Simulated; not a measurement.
The cost of calculations on Li2MgBr4

The system is a crystal of composition Li2MgBr4. A run at the r²SCAN level (14 atoms, 5×5×5 k mesh) needed 62 s, on 1 thread of an Intel Xeon Platinum 8488C (Sapphire Rapids). Every run below took under five minutes.

Cell: 14 atoms, space group Imma, edges of 7.740 Å, angles of 118.2°, 118.1° and 93.2°, 24.03 Å³ per atom. Single points with forces and stress, run with an electronic-structure code. Settings: no spin polarisation.

Method  Basis        k mesh  Gap (eV)  Pressure (GPa)  Largest force (eV/Å)  Wall time  Hardware                                               Notes
PBE     PAW, 420 eV  4×4×4   3.45      −0.1            0.032                 22 s       1 thread, Arm Neoverse V1
r²SCAN  PAW, 500 eV  5×5×5   4.27      −0.8            0.074                 62 s       1 thread, Intel Xeon Platinum 8488C (Sapphire Rapids)  also populations and field gradients

No ratio is drawn from the two times, since the runs differ in hardware and settings.

The r²SCAN run was launched with:
    dft run input.yaml --threads 1 --pin off --max-ram 3072MiB --backend cpu --events-out ev --progress --plain --runs-dir out

Times are wall-clock times, each measured once on a shared host, where other jobs can slow it. The program was a development build of December 2026, and later builds may differ in speed. Gaps are read on the k mesh, which can miss the band edges. The results hold for the settings shown, and need not be converged.
